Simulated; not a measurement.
# The cost of calculations on CH6AlMgN

CH6AlMgN has 10 atoms, and is taken here as neutral and with spin multiplicity 1. A run at the r²SCAN-D4/def2-SVP level (94 basis functions) took 1.9 s, on 2 threads of an Arm Neoverse V1. Every run below took under ten seconds.

Neighbour distances include: Mg–Al 2.67 Å, Al–N 1.93 Å, Mg–C 2.22 Å, C–N 1.29 Å. Single points, run with an electronic-structure code. Each one ran with 2 threads of an Arm Neoverse V1.

| Method | Basis | Energy (hartree) | Wall time | Notes |
| --- | --- | --- | --- | --- |
| r²SCAN-D4 | def2-SVP (94 functions) | −538.61369 | 1.9 s | no search from other starts |
| HF | STO-3G (34 functions) | −530.73833 | 0.14 s |  |

No ratio is drawn from the two times, since the runs differ in settings.

The r²SCAN-D4/def2-SVP run was launched with `dft run input.yaml --threads 2 --pin off --max-ram 4350MiB --events-out events.jsonl --progress --plain --runs-dir runs`.

Times are wall-clock times, each measured once on a host shared with other jobs, which makes it rough. The program was a development build of December 2026, and later builds may differ in speed. Unless noted, its times include a search for a lower state from other starts. The results hold for the settings shown, and need not be converged.
